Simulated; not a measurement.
# Sn7O16 at 3 levels of theory: results, times and hardware

The system is a supercell of composition Sn7O16 with a charge of −3 per cell. A run at the HSE06 level (23 atoms, 1×1×1 shifted k mesh) took 33 s, on one NVIDIA H100 GPU and 2 threads of an AMD EPYC 7R13 (Zen 3), building on an earlier run. Every run below took under a minute.

Cell: 23 atoms, edges of 6.827, 6.827 and 6.476 Å, angles of 90°, 13.12 Å³ per atom. Single points with forces, computed with an electronic-structure code. Settings: a 1×1×1 shifted k mesh; spin-polarised; total moment held. Each run used one NVIDIA H100 GPU and 2 threads of an AMD EPYC 7R13 (Zen 3).
- PBE (plane waves to 550 eV with PAW (an earlier set)): 11 s; gap 0.08 eV, largest force 0.027 eV/Å, net moment 1.00 μB
- r²SCAN (plane waves to 500 eV with PAW (an earlier set)): 7.3 s; gap 0.15 eV, largest force 0.531 eV/Å, net moment 1.00 μB
- HSE06 (plane waves to 420 eV with PAW (an earlier set); started from an earlier run; also populations, field gradients and analysis of states): 33 s; gap 0.83 eV, largest force 0.820 eV/Å, net moment 1.00 μB

No ratio to PBE is drawn for r²SCAN or HSE06, since the runs differ in settings. At one k point in this cell, the results of HSE06 may be off.

Each time is the wall time of a single run on a host shared with other jobs, which makes it rough. Other jobs may have used the GPU too. The times of the program are those of a development build of December 2026. With spin, its times can include a search for a lower state. Gaps lie between the cell's highest filled and lowest empty level on the k mesh. The 1×1×1 mesh is coarse, and a denser one would cost more. Results belong to these settings; their convergence is not shown here.
